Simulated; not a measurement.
# How long does HSE06 take for YMo31S63?

The system is a supercell of composition YMo31S63 with a charge of +1 per cell. A run at the HSE06 level (95 atoms, 1×1×1 shifted k mesh) took 47 s, on one NVIDIA H100 GPU and 4 threads of an AMD EPYC 7R13 (Zen 3).

Cell: 95 atoms, edges of 12.489, 12.489 and 12.083 Å, angles of 90°, 90° and 120°, 17.18 Å³ per atom. Single points with forces, run with an electronic-structure code. Settings: a 1×1×1 shifted k mesh; no spin polarisation. Each one ran with one NVIDIA H100 GPU and 4 threads of an AMD EPYC 7R13 (Zen 3).
- r²SCAN (plane waves to 500 eV with PAW (an earlier set)): 5.8 s; gap 0.09 eV, largest force 0.252 eV/Å
- HSE06 (plane waves to 420 eV with PAW (an earlier set)): 47 s; largest force 0.595 eV/Å

No ratio is drawn from the two times, since the runs differ in settings. At one k point in this cell, the results of HSE06 may be off.

Times are wall-clock times, each measured once on a host shared with other jobs, which makes it rough. Other jobs may have used the GPU too. The program was a development build of December 2026, and later builds may differ in speed. Gaps lie between the cell's highest filled and lowest empty level on the k mesh. Results belong to these settings; their convergence is not shown here.
